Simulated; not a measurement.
# Timings for ZnIn2S4: PBE, HSE06 and more

The system is a crystal of composition ZnIn2S4. A run at the HSE06 level (7 atoms, 6×6×2 k mesh) finished in 2.1 min, on 4 threads of an Arm Neoverse V2. Every run below took under five minutes.

Cell: 7 atoms, space group P3m1, edges of 3.874, 3.874 and 12.218 Å, angles of 90°, 90° and 120°, 22.69 Å³ per atom. Single points with forces, stress and bands on a path, computed with an electronic-structure code. Settings: no spin polarisation. Each one ran with 4 threads of an Arm Neoverse V2.
- PBE (plane waves to 420 eV with PAW; 12×12×2 mesh; also fields on a grid): 13 s; gap 0.27 eV, pressure 2.9 GPa, largest force 0.212 eV/Å
- r²SCAN (plane waves to 500 eV with PAW; 12×12×2 mesh): 12 s; gap 0.56 eV, pressure 0.9 GPa, largest force 0.033 eV/Å
- HSE06 (plane waves to 420 eV with PAW; 6×6×2 mesh): 2.1 min; gap 1.07 eV, pressure 0.9 GPa, largest force 0.283 eV/Å
- PBE0 (plane waves to 420 eV with PAW; 6×6×2 mesh; also fields on a grid): 2.1 min; gap 1.71 eV, pressure 0.7 GPa, largest force 0.310 eV/Å

No ratio to PBE is drawn for r²SCAN, HSE06 or PBE0, since the runs differ in settings.

Starting cell: 7 atoms, space group P3m1, edges of 3.883, 3.883 and 12.160 Å, angles of 90°, 90° and 120°, 22.69 Å³ per atom. Relaxation of cell and atoms, run with an electronic-structure code. Settings: plane waves to 500 eV with PAW; a 12×12×2 k mesh; no spin polarisation. r²SCAN+rVV10 took 1.7 min on 4 threads of an Arm Neoverse V2. Result: relaxed volume 22.69 Å³/atom, gap 0.54 eV.

The HSE06 run was launched with `dft run input.yaml --threads 4 --pin off --max-ram 5529MiB --backend cpu --events-out ev --progress --plain --runs-dir out`.

Times are wall-clock times, each measured once on a shared host, where other jobs can slow it. The program was a development build of December 2026, and later builds may differ in speed. Gaps are read on the k mesh, which can miss the band edges. Results belong to these settings; their convergence is not shown here.
